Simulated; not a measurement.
C2H3BrFN at 11 levels of theory: results, times and hardware

C2H3BrFN (SMILES N=C(Br)CF) has 8 atoms, and is taken here as neutral and with spin multiplicity 1. A run at the CCSD(T)/def2-TZVPP level (214 basis functions) needed 89 s, on 4 threads of an AMD EPYC 7R13 (Zen 3). Every run below took under five minutes.

Neighbour distances include: C–Br 1.93 Å, C–F 1.37 Å, C–N 1.24 Å, C–C 1.50 Å. Single points, run with an electronic-structure code. Each run used 4 threads of an AMD EPYC 7R13 (Zen 3).

Method     Basis                       Energy (hartree)  Correlation energy (hartree)  HOMO–LUMO gap (eV)  Dipole (D)  Wall time  Notes
LDA        def2-TZVPP (214 functions)  −2801.49590       –                             4.68                –           0.85 s
BLYP-D4    def2-TZVPP (214 functions)  −2806.83243       –                             4.79                –           1.2 s
B97M-V     def2-TZVPP (214 functions)  −2806.33791       –                             5.57                –           5.0 s
r²SCAN-D4  def2-TZVPP (214 functions)  −2806.71473       –                             5.30                1.30        2.8 s      also forces
BHLYP-D4   def2-TZVPP (214 functions)  −2806.72167       –                             9.72                –           1.9 s
HSE06-D4   def2-TZVPP (214 functions)  −2806.29331       –                             6.48                –           2.0 s
PBE0-D4    def2-TZVPP (214 functions)  −2806.30005       –                             7.27                –           1.9 s
B2PLYP     def2-TZVPP (214 functions)  −2806.29766       –                             –                   –           3.5 s      13 frozen orbitals
MP2        def2-QZVPP (407 functions)  −2805.34416       −1.42748                      –                   –           14 s       13 frozen orbitals
RPA@PBE    def2-TZVPP (214 functions)  −2805.40651       −1.61213                      –                   –           3.1 s      13 frozen orbitals
CCSD(T)    def2-TZVPP (214 functions)  −2804.96951       −1.11225                      –                   –           89 s       13 frozen orbitals

On like hardware and at like settings, B2PLYP/def2-TZVPP took about 2.8 times as long as BLYP-D4/def2-TZVPP, RPA@PBE/def2-TZVPP about 2.5 times and CCSD(T)/def2-TZVPP about 71 times. No ratio to BLYP-D4/def2-TZVPP is drawn for r²SCAN-D4/def2-TZVPP or MP2/def2-QZVPP, since the runs differ in settings.

The CCSD(T)/def2-TZVPP run was launched with:
    dft run in.yaml --threads 4 --pin off --events-out ev --progress --plain --max-ram 10444MiB

Each time is the wall time of a single run on a host shared with other jobs, which makes it rough. The times of the program are those of a development build of December 2026. Unless noted, its times include a search for a lower state from other starts. Results belong to these settings; their convergence is not shown here.
